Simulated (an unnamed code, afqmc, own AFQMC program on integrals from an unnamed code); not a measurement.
WS at 13 levels of theory: results, times and hardware

WS has 2 atoms, and is taken here as neutral and with spin multiplicity 1. A run at the CCSD(T)/def2-QZVPP level (151 basis functions) took 55 s in the unnamed code, on 1 thread of an Arm Neoverse V1.

Neighbour distances: W–S 2.05 Å. Single points, run with the unnamed code. Settings: core potential.

Method    Basis                       Energy (hartree)  Correlation energy (hartree)  Wall time  Hardware                                            Notes
BLYP      def2-SVP (50 functions)     −465.05976        –                             20 s       1 thread, Arm Neoverse V1                           unrestricted
PBE       def2-SVP (50 functions)     −464.93116        –                             21 s       1 thread, Arm Neoverse V1                           unrestricted
r²SCAN    def2-SVP (50 functions)     −465.06835        –                             85 s       1 thread, Arm Neoverse V1                           unrestricted
HF        def2-SVP (50 functions)     −463.70928        –                             3.5 s      1 thread, Arm Neoverse V1                           unrestricted
B3LYP     def2-SVP (50 functions)     −465.10127        –                             9.0 s      1 thread, Arm Neoverse V1                           unrestricted
PBE0      def2-SVP (50 functions)     −464.90386        –                             9.5 s      1 thread, Arm Neoverse V1                           unrestricted
ωB97M-V   def2-SVP (50 functions)     −464.93591        –                             46 s       1 thread, Arm Neoverse V1                           unrestricted
B2PLYP    def2-SVP (50 functions)     −464.71905        –                             15 s       1 thread, Arm Neoverse V1                           9 frozen orbitals; unrestricted
MP2       def2-SVP (50 functions)     −463.95904        −0.27850                      0.33 s     1 thread, Arm Neoverse V1                           9 frozen orbitals; no search from other starts
RPA@PBE   def2-SVP (50 functions)     −464.12068        −0.44523                      28 s       1 thread, Arm Neoverse V1                           9 frozen orbitals; unrestricted
CCSD(T)   def2-SVP (50 functions)     −463.98762        −0.30708                      5.5 s      1 thread, Arm Neoverse V1                           9 frozen orbitals; also forces
CCSD(T)   def2-TZVPP (98 functions)   −464.22207        −0.38978                      14 s       1 × NVIDIA H100 + 2 threads, AMD EPYC 7R13 (Zen 3)  9 frozen orbitals
CCSD(T)   def2-QZVPP (151 functions)  −464.25729        −0.41259                      55 s       1 thread, Arm Neoverse V1                           9 frozen orbitals
CCSDT(Q)  def2-SVP (50 functions)     −463.99049        −0.30995                      20 s       1 thread, Arm Neoverse V1                           9 frozen orbitals

No ratio to PBE/def2-SVP is drawn for the higher levels, because of different hardware or settings or searches for a lower state. ⟨S²⟩ of the unrestricted determinant reaches 1.41, against 0.00 for a pure spin state. CCSDT(Q)/def2-SVP lies 2.87 millihartree below CCSD(T)/def2-SVP. The T1 diagnostic reaches 0.045, so coupled cluster is less dependable here than usual.

The geometry is the same as above. Single point, run with afqmc (an in-house AFQMC program). Settings: def2-SVP (50 functions); 12 correlated electrons; integrals made beforehand. AFQMC/HF (phaseless, with the HF trial state; statistical error 2.89 millihartree) result: energy −463.98875 hartree.

The CCSD(T)/def2-QZVPP run was launched with:
    dft run in.yaml --threads 1 --pin off --events-out ev --progress --plain --max-ram 1843MiB

Each time is the wall time of a single run on a host shared with other jobs, which makes it rough. Other jobs may have used the GPU too. The unnamed code was a development build of December 2026, and later builds may differ in speed. Unless noted, its times include a search for a lower state from other starts. Results belong to these settings; their convergence is not shown here.
